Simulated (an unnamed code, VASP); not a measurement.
# How long does r²SCAN take for Ge2SiSb4?

The system is a crystal of composition Ge2SiSb4. A relaxation of cell and atoms at the r²SCAN+rVV10 level (7 atoms, 6×6×6 k mesh) finished in 3.3 min in the unnamed code, on 4 threads of an Arm Neoverse V1.

Starting cell: 7 atoms, space group I-4, edges of 7.149 Å, angles of 132.4°, 132.4° and 69.7°, 27.96 Å³ per atom. Relaxation of cell and atoms, run with the unnamed code. Further output: fields on a grid. Settings: plane waves to 500 eV with PAW; a 6×6×6 k mesh; no spin polarisation. r²SCAN+rVV10 took 3.3 min on 4 threads of an Arm Neoverse V1. Result: relaxed volume 28.53 Å³/atom, no gap.

The cell is the same as at the start above. Single point with forces and stress, computed with VASP 6.6.1. Settings: plane waves to 500 eV with PAW (Ge_d, Sb, Si); a 6×6×6 k mesh; no spin polarisation; PBEsol. Result: no gap, pressure 0.2 GPa, largest force 0.054 eV/Å.

The r²SCAN+rVV10 run was launched with `dft run input.yaml --threads 4 --pin off --max-ram 4608MiB --backend cpu --events-out ev --progress --plain --runs-dir out`.

Each time is the wall time of a single run on a host shared with other jobs, which makes it rough. The unnamed code was a development build of December 2026, and later builds may differ in speed. Results belong to these settings; their convergence is not shown here.
